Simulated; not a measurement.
# What PBE and PBE0 cost for C5HMnO5

C5HMnO5 has 12 atoms, and is taken here with a charge of +1 and with spin multiplicity 2. A run at the PBE0-D4/def2-TZVP level (361 basis functions) finished in 43 s, on 4 threads of an Intel Xeon 6975P-C (Granite Rapids). Every run below took under a minute.

Neighbour distances: Mn–C 1.83 Å, C–O 1.16 Å, Mn–H 1.58 Å. Single points, run with an electronic-structure code. Settings: def2-TZVP (361 functions); unrestricted; no search from other starts. Each one ran with 4 threads of an Intel Xeon 6975P-C (Granite Rapids).

| Method | Energy (hartree) | Wall time | Notes |
| --- | --- | --- | --- |
| PBE-D4 | −1717.47445 | 13 s | started from an earlier run |
| r²SCAN-D4 | −1717.97111 | 28 s | started from an earlier run |
| PBE0-D4 | −1717.38868 | 43 s |  |

No ratio to PBE-D4 is drawn for r²SCAN-D4 or PBE0-D4, because of different settings or a start from an earlier run.

The PBE0-D4 run was launched with `dft run in.yaml --threads 4 --pin off --events-out ev --progress --plain --max-ram 9574MiB`.

Times are wall-clock times, each measured once on a shared host, where other jobs can slow it. The program was a development build of December 2026, and later builds may differ in speed. Results belong to these settings; their convergence is not shown here.
